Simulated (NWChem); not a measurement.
# C2H6BrNSi: results and run times by method

C2H6BrNSi (SMILES NC=C([SiH3])Br) has 11 atoms, and is taken here as neutral and with spin multiplicity 1. A run at the PBE0/def2-SVP level (122 basis functions) needed 27 s in NWChem, on 1 thread of an AMD EPYC 9R45 (Zen 5). Every run below took under a minute.

Neighbour distances include: C–Br 1.91 Å, Si–C 1.84 Å, C–N 1.35 Å, C–C 1.34 Å. Single points with forces, run with NWChem 7.3.0. Settings: def2-SVP (122 functions). Hardware for each run: 1 thread of an AMD EPYC 9R45 (Zen 5).
- HF: 27 s; energy −2994.50207 hartree, dipole 3.52 D
- PBE0: 27 s; energy −2997.12505 hartree, HOMO–LUMO gap 6.53 eV, dipole 3.33 D

No cost ratio is given, since the runs differ in settings.

The PBE0 run was launched with `nwchem c2h6brnsi.nw > c2h6brnsi.out`.

Each time is the wall time of a single run on a host shared with other jobs, which makes it rough. The results hold for the settings shown, and need not be converged.
